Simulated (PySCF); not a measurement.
C6H8NOS: results and run times by method

C6H8NOS (SMILES CN(C)c1csc([O-])c1) has 17 atoms, and is taken here with a charge of −1 and with spin multiplicity 1. An NMR calculation at the HSE06/6-311G** level (218 basis functions) needed 72 s in PySCF, on 1 thread of an Intel Xeon Platinum 8488C (Sapphire Rapids).

Neighbour distances include: C–S 1.75 to 1.86 Å, C–O 1.23 Å, C–N 1.43 to 1.45 Å, C–C 1.36 to 1.42 Å. NMR calculations, run with PySCF 2.14.0 (with in-house routines). Settings: density fitting. Each run used 1 thread of an Intel Xeon Platinum 8488C (Sapphire Rapids).

Method  Basis                     Mean C shielding (ppm)  Mean H shielding (ppm)  HOMO–LUMO gap (eV)  Wall time  Notes
HSE06   6-311G** (218 functions)  93.6                    29.31                   3.74                72 s
PBE0    pcSseg-1 (200 functions)  89.4                    28.92                   4.66                49 s       also field gradients, a triplet excitation and fields on a grid

No ratio is drawn from the two times, since the runs differ in settings.

Times are wall-clock times, each measured once on a host shared with other jobs, which makes it rough. Results belong to these settings; their convergence is not shown here.
